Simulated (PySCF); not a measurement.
The cost of calculations on AcH3S3

AcH3S3 has 7 atoms, and is taken here as neutral and with spin multiplicity 1. A run at the CAM-B3LYP level (156 basis functions) finished in 14 s in PySCF, on 4 threads of an Arm Neoverse V1, building on an earlier run.

Neighbour distances: Ac–S 2.79 Å, S–H 1.37 Å. Single points with forces, run with PySCF 2.14.0. Settings: Ac Stuttgart RSC 1997 with ECP60, S def2-SVP, H def2-SVP (156 functions); density fitting; started from an earlier run. Each run used 4 threads of an Arm Neoverse V1.

Method     Energy (hartree)  HOMO–LUMO gap (eV)  Dipole (D)  Wall time
BLYP       −1571.72093       2.98                4.56        8.7 s
r²SCAN     −1571.81618       3.82                4.92        11 s
CAM-B3LYP  −1571.78922       6.71                5.20        14 s
TPSSh      −1571.72396       4.07                4.94        12 s

No ratio to BLYP is drawn for r²SCAN, CAM-B3LYP or TPSSh, because of a start from an earlier run.

The CAM-B3LYP run was launched with:
    OMP_NUM_THREADS=4 python run.py

Times are wall-clock times, each measured once on a host shared with other jobs, which makes it rough. Results belong to these settings; their convergence is not shown here.
